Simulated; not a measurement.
# The cost of calculations on CH3AlClMg

CH3AlClMg (SMILES [Cl][AlH-]1[CH2][Mg]1) has 7 atoms, and is taken here with a charge of −1 and with spin multiplicity 1. A run at the r²SCAN-D4/def2-SVPD level (116 basis functions) finished in 2.0 s, on 2 threads of an Arm Neoverse V2. Every run below took under ten seconds.

Neighbour distances include: Al–Cl 2.15 Å, Mg–Al 2.49 Å, Al–C 1.93 Å, Mg–C 2.44 Å. Single points, computed with an electronic-structure code. Hardware for each run: 2 threads of an Arm Neoverse V2.
- r²SCAN-D4 (def2-SVPD, 116 functions; no search from other starts): 2.0 s; energy −942.24855 hartree
- HF (STO-3G, 35 functions): 0.10 s; energy −929.59472 hartree

No cost ratio is given, since the runs differ in settings.

The r²SCAN-D4/def2-SVPD run was launched with `dft run input.yaml --threads 2 --pin off --max-ram 4350MiB --events-out events.jsonl --progress --plain --runs-dir runs`.

Times are wall-clock times, each measured once on a shared host, where other jobs can slow it. The times of the program are those of a development build of December 2026. Unless noted, its times include a search for a lower state from other starts. Results belong to these settings; their convergence is not shown here.
